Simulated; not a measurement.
# The cost of calculations on CHClSi2

CHClSi2 (SMILES C#[Si][Si]Cl) has 5 atoms, and is taken here as neutral and with spin multiplicity 1. A run at the r²SCAN-D4/def2-SVP level (73 basis functions) took 2.2 s, on 1 thread of an Arm Neoverse V1.

Neighbour distances: Si–Cl 2.15 Å, Si–Si 2.24 Å, Si–C 1.71 Å, C–H 1.07 Å. Single points, run with an electronic-structure code. Each one ran with 1 thread of an Arm Neoverse V1.
- r²SCAN-D4 (def2-SVP, 73 functions; no search from other starts): 2.2 s; energy −1077.29432 hartree
- HF (STO-3G, 33 functions): 0.22 s; energy −1063.55814 hartree

No ratio is drawn from the two times, since the runs differ in settings.

The r²SCAN-D4/def2-SVP run was launched with `dft run input.yaml --threads 1 --pin off --max-ram 2610MiB --events-out events.jsonl --progress --plain --runs-dir runs`.

Times are wall-clock times, each measured once on a shared host, where other jobs can slow it. The times of the program are those of a development build of December 2026. Unless noted, its times include a search for a lower state from other starts. The results hold for the settings shown, and need not be converged.
